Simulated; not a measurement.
# The cost of calculations on IrPd

The system is a crystal of composition IrPd. A relaxation of cell and atoms at the PBE0 level (2 atoms, 6×6×6 k mesh) finished in 4.4 min, on one NVIDIA H100 GPU and 2 threads of an AMD EPYC 7R13 (Zen 3). Every run below took under ten minutes.

Starting cell: 2 atoms, space group R-3m, edges of 4.777 Å, angles of 33.6°, 14.85 Å³ per atom. Relaxations of cell and atoms, run with an electronic-structure code. Settings: plane waves to 420 eV with PAW; no spin polarisation.

| Method | k mesh | Relaxed volume (Å³/atom) | Gap (eV) | Wall time | Hardware |
| --- | --- | --- | --- | --- | --- |
| PBE | 24×24×24 | 14.78 | none | 3.0 min | 1 thread, Arm Neoverse V2 |
| HF | 6×6×6 | 15.11 | – | 6.8 min | 1 × NVIDIA H100 + 2 threads, AMD EPYC 7R13 (Zen 3) |
| PBE0 | 6×6×6 | 14.31 | none | 4.4 min | 1 × NVIDIA H100 + 2 threads, AMD EPYC 7R13 (Zen 3) |

No ratio to PBE is drawn for PBE0, since the runs differ in hardware and settings.

Times are wall-clock times, each measured once on a host shared with other jobs, which makes it rough. Other jobs may have used the GPU too. The times of the program are those of a development build of December 2026. Results belong to these settings; their convergence is not shown here.
